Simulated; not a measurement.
# How long does CCSD(T) take for C6H7FOSi?

C6H7FOSi (SMILES O[SiH2]c1cccc(F)c1) has 16 atoms, and is taken here as neutral and with spin multiplicity 1. A run at the CCSD(T)/def2-SVP level (165 basis functions) needed 77 s, on 4 threads of an Arm Neoverse V1. Every run below took under five minutes.

Neighbour distances include: Si–O 1.67 Å, Si–C 1.88 Å, C–F 1.34 Å, C–C 1.39 to 1.41 Å. Single points, computed with an electronic-structure code. Hardware for each run: 4 threads of an Arm Neoverse V1.
- PBE0 (def2-SVPD, 246 functions; also forces): 11 s; energy −696.51153 hartree, HOMO–LUMO gap 6.31 eV, dipole 2.07 D
- MP2 (def2-TZVPP, 388 functions; 13 frozen orbitals): 19 s; energy −696.28573 hartree, correlation energy −1.54652 hartree
- CCSD(T) (def2-SVP, 165 functions; 13 frozen orbitals): 77 s; energy −695.49755 hartree, correlation energy −1.33788 hartree

No ratio to PBE0/def2-SVPD is drawn for MP2/def2-TZVPP or CCSD(T)/def2-SVP, since the runs differ in settings.

Another geometry was used too. Neighbour distances include: Si–O 1.62 Å, Si–C 1.89 Å, C–F 1.35 Å, C–C 1.38 to 1.39 Å. Single point, run with an electronic-structure code. Settings: def2-SVP (165 functions); no search from other starts. r²SCAN-D4 took 3.6 s on 4 threads of an Arm Neoverse V1. Result: energy −696.81109 hartree.

The CCSD(T)/def2-SVP run was launched with `dft run input.yaml --threads 4 --pin off --max-ram 7830MiB --events-out events.jsonl --progress --plain --runs-dir runs`.

Times are wall-clock times, each measured once on a shared host, where other jobs can slow it. The program was a development build of December 2026, and later builds may differ in speed. Unless noted, its times include a search for a lower state from other starts. Results belong to these settings; their convergence is not shown here.
